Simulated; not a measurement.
# The cost of calculations on C2H10AsB

C2H10AsB has 14 atoms, and is taken here as neutral and with spin multiplicity 1. A run at the CCSD(T)/def2-TZVPP level (281 basis functions) needed 3.5 min, on 8 threads of an Intel Xeon at 2.5 GHz. Every run below took under five minutes.

Neighbour distances: B–As 2.09 Å, B–C 1.59 Å, As–H 1.52 Å, C–H 1.09 to 1.10 Å. No bond of normal length joins C2H8AsB, H and H, which come within 0.81 Å. The geometry need not be a minimum. Single points, run with an electronic-structure code. Hardware for each run: 8 threads of an Intel Xeon at 2.5 GHz.

| Method | Basis | Energy (hartree) | Correlation energy (hartree) | HOMO–LUMO gap (eV) | Wall time | Notes |
| --- | --- | --- | --- | --- | --- | --- |
| LDA | def2-TZVPP (281 functions) | −2338.57374 | – | – | 3.2 s |  |
| PBE-D4 | def2-TZVPP (281 functions) | −2342.46042 | – | – | 4.2 s |  |
| B97M-V | def2-TZVPP (281 functions) | −2342.55870 | – | – | 11 s |  |
| r²SCAN-D4 | def2-TZVPP (281 functions) | −2342.88014 | – | – | 7.0 s |  |
| HF | STO-3G (43 functions) | −2314.20984 | – | – | 0.71 s |  |
| B3LYP-D4 | def2-TZVPP (281 functions) | −2343.03192 | – | – | 5.5 s |  |
| PBE0-D4 | def2-TZVPP (281 functions) | −2342.55306 | – | 6.91 | 5.5 s |  |
| ωB97M-V | def2-TZVPP (281 functions) | −2342.74386 | – | – | 13 s |  |
| PBE-QIDH | def2-TZVPP (281 functions) | −2342.20866 | – | – | 11 s | 12 frozen orbitals |
| MP2 | def2-QZVPP (560 functions) | −2341.57267 | −1.09768 | – | 50 s | 12 frozen orbitals |
| RPA@PBE | def2-TZVPP (281 functions) | −2341.70067 | −1.32846 | – | 12 s | 12 frozen orbitals |
| CCSD(T) | def2-TZVPP (281 functions) | −2341.29081 | −0.86649 | – | 3.5 min | 12 frozen orbitals |

At the same numerical settings on the same kind of machine, PBE-QIDH/def2-TZVPP took about 2.6 times as long as PBE-D4/def2-TZVPP, RPA@PBE/def2-TZVPP about 2.7 times and CCSD(T)/def2-TZVPP about 49 times. No ratio to PBE-D4/def2-TZVPP is drawn for MP2/def2-QZVPP, since the runs differ in settings.

The CCSD(T)/def2-TZVPP run was launched with `dft run in.yaml --threads 8 --pin off --events-out ev --progress --plain --max-ram 19148MiB`.

Times are wall-clock times, each measured once on a shared host, where other jobs can slow it. The times of the program are those of a development build of December 2026. Unless noted, its times include a search for a lower state from other starts. Results belong to these settings; their convergence is not shown here.
